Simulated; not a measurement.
# The cost of calculations on CH6AlBO

CH6AlBO (SMILES [BH2][AlH][O]C) has 10 atoms, and is taken here as neutral and with spin multiplicity 1. A run at the CCSD(T)/def2-TZVPP level (219 basis functions) needed 77 s, on 2 threads of an Arm Neoverse V1.

Neighbour distances include: Al–O 1.69 Å, Al–B 2.13 Å, C–O 1.39 Å, Al–H 1.59 Å. Single points, computed with an electronic-structure code. Each one ran with 2 threads of an Arm Neoverse V1.

| Method | Basis | Energy (hartree) | Correlation energy (hartree) | HOMO–LUMO gap (eV) | Dipole (D) | Wall time | Notes |
| --- | --- | --- | --- | --- | --- | --- | --- |
| LDA | def2-TZVPP (219 functions) | −381.96636 | – | 2.37 | – | 1.4 s |  |
| BLYP-D4 | def2-TZVPP (219 functions) | −384.22633 | – | 2.69 | – | 2.6 s |  |
| B97M-V | def2-TZVPP (219 functions) | −384.19353 | – | 3.11 | – | 12 s |  |
| r²SCAN-D4 | def2-TZVPP (219 functions) | −384.15068 | – | 3.21 | 1.21 | 6.5 s | also forces |
| HSE06-D4 | def2-TZVPP (219 functions) | −383.96406 | – | 4.08 | – | 3.5 s |  |
| PBE0-D4 | def2-TZVPP (219 functions) | −383.97877 | – | 4.86 | – | 3.2 s |  |
| r²SCANh-D4 | def2-TZVPP (219 functions) | −384.14277 | – | 4.03 | – | 6.0 s |  |
| PBE-QIDH | def2-TZVPP (219 functions) | −383.86680 | – | – | – | 6.5 s | 8 frozen orbitals |
| MP2 | def2-QZVPP (421 functions) | −383.52855 | −0.62980 | – | – | 23 s | 8 frozen orbitals |
| RPA@PBE | def2-TZVPP (219 functions) | −383.86158 | −1.02290 | – | – | 8.0 s | 8 frozen orbitals |
| CCSD(T) | def2-TZVPP (219 functions) | −383.53754 | −0.65311 | – | – | 77 s | 8 frozen orbitals |

On like hardware and at like settings, PBE-QIDH/def2-TZVPP took about 4.5 times as long as LDA/def2-TZVPP, RPA@PBE/def2-TZVPP about 5.5 times and CCSD(T)/def2-TZVPP about 53 times. No ratio to LDA/def2-TZVPP is drawn for r²SCAN-D4/def2-TZVPP or MP2/def2-QZVPP, since the runs differ in settings.

The CCSD(T)/def2-TZVPP run was launched with `dft run in.yaml --threads 2 --pin off --events-out ev --progress --plain --max-ram 4352MiB`.

Each time is the wall time of a single run on a shared host, where other jobs can slow it. The program was a development build of December 2026, and later builds may differ in speed. Unless noted, its times include a search for a lower state from other starts. Results belong to these settings; their convergence is not shown here.
